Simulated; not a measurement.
# The cost of calculations on Ba7Hf8WO24

The system is a supercell of composition Ba7Hf8WO24. A run at the HSE06 level (40 atoms, 1×1×1 shifted k mesh) needed 3.3 min, on 7 threads of an Arm Neoverse V2. Every run below took under five minutes.

Cell: 40 atoms, edges of 8.315 Å, angles of 90°, 14.37 Å³ per atom. Single point with forces, populations and analysis of states, computed with an electronic-structure code. Settings: plane waves to 420 eV with PAW; a 1×1×1 shifted k mesh; no spin polarisation; symmetry off. HSE06 took 3.3 min on 7 threads of an Arm Neoverse V2. Result: gap 2.32 eV, largest force 0.316 eV/Å.

Starting cell: 40 atoms, edges of 8.315 Å, angles of 90°, 14.37 Å³ per atom. Its atoms' positions may differ from those above. Relaxation of the atoms, run with an electronic-structure code. Further output: populations. Settings: plane waves to 420 eV with PAW; a 1×1×1 shifted k mesh; no spin polarisation; symmetry off. PBEsol took 88 s on 7 threads of an Arm Neoverse V2. Result: gap 0.89 eV.

The HSE06 run was launched with `dft run in.yaml --threads 7 --pin off --max-ram 13300MiB --runs-dir r --events-out ev --progress --plain`.

Times are wall-clock times, each measured once on a host shared with other jobs, which makes it rough. The program was a development build of December 2026, and later builds may differ in speed. Gaps lie between the cell's highest filled and lowest empty level on the k mesh. The 1×1×1 mesh is coarse, and a denser one would cost more. The results hold for the settings shown, and need not be converged.
